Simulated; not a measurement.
# The cost of calculations on Na2Sb

Na2Sb has 3 atoms, and is taken here with a charge of −1 and with spin multiplicity 1. A run at the CCSD(T)/def2-TZVPD level (126 basis functions) took 19 s, on 4 threads of an Arm Neoverse V1, building on an earlier run. Every run below took under a minute.

Neighbour distances: Na–Sb 2.87 Å, Na–Na 4.14 Å. Single points, computed with an electronic-structure code. Settings: def2-TZVPD (126 functions); core potential. Each run used 4 threads of an Arm Neoverse V1.

| Method | Energy (hartree) | Correlation energy (hartree) | HOMO–LUMO gap (eV) | Wall time | Notes |
| --- | --- | --- | --- | --- | --- |
| PBE-D4 | −564.66023 | – | 0.28 | 1.2 s | no search from other starts; started from an earlier run |
| r²SCAN-D4 | −564.91881 | – | 0.38 | 2.9 s | no search from other starts; started from an earlier run |
| PBE0-D4 | −564.69090 | – | 1.24 | 5.5 s |  |
| CCSD(T) | −563.72555 | −0.74218 | – | 19 s | 6 frozen orbitals; no search from other starts; started from an earlier run |

No ratio to PBE-D4 is drawn for r²SCAN-D4, PBE0-D4 or CCSD(T), because of different settings or a start from an earlier run. The highest filled level lies above zero in at least one run, where the extra charge is then held only by the finite basis.

The CCSD(T) run was launched with `dft run in.yaml --threads 4 --pin off --events-out ev --progress --plain --max-ram 3916MiB`.

Times are wall-clock times, each measured once on a host shared with other jobs, which makes it rough. The times of the program are those of a development build of December 2026. Unless noted, its times include a search for a lower state from other starts. The results hold for the settings shown, and need not be converged.
